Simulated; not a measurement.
# NaBH2Se: results and run times by method

NaBH2Se has 5 atoms, and is taken here as neutral and with spin multiplicity 1. A run at the CCSD(T)/def2-TZVPP level (139 basis functions) finished in 21 s, on 2 threads of an Arm Neoverse V2. Every run below took under a minute.

Neighbour distances include: Na–Se 2.62 Å, B–Se 1.89 Å, Na–B 2.69 Å, Na–H 2.24 Å. Single points, computed with an electronic-structure code. Settings: def2-TZVPP (139 functions). Each one ran with 2 threads of an Arm Neoverse V2.

| Method | Energy (hartree) | Correlation energy (hartree) | HOMO–LUMO gap (eV) | Wall time | Notes |
| --- | --- | --- | --- | --- | --- |
| PBE-D4 | −2589.43596 | – | – | 1.6 s |  |
| r²SCAN-D4 | −2589.90027 | – | – | 3.3 s |  |
| B3LYP-D4 | −2590.01956 | – | – | 1.9 s |  |
| PBE0-D4 | −2589.53628 | – | 3.95 | 1.9 s |  |
| ωB97M-V | −2589.78935 | – | – | 8.0 s |  |
| CCSD(T) | −2588.20233 | −0.59455 | – | 21 s | 11 frozen orbitals |

At the same numerical settings on the same kind of machine, r²SCAN-D4 took about 2.1 times as long as PBE-D4, ωB97M-V about 5.2 times and CCSD(T) about 14 times.

The CCSD(T) run was launched with `dft run in.yaml --threads 2 --pin off --events-out ev --progress --plain --max-ram 4352MiB`.

Times are wall-clock times, each measured once on a host shared with other jobs, which makes it rough. The program was a development build of December 2026, and later builds may differ in speed. Unless noted, its times include a search for a lower state from other starts. Results belong to these settings; their convergence is not shown here.
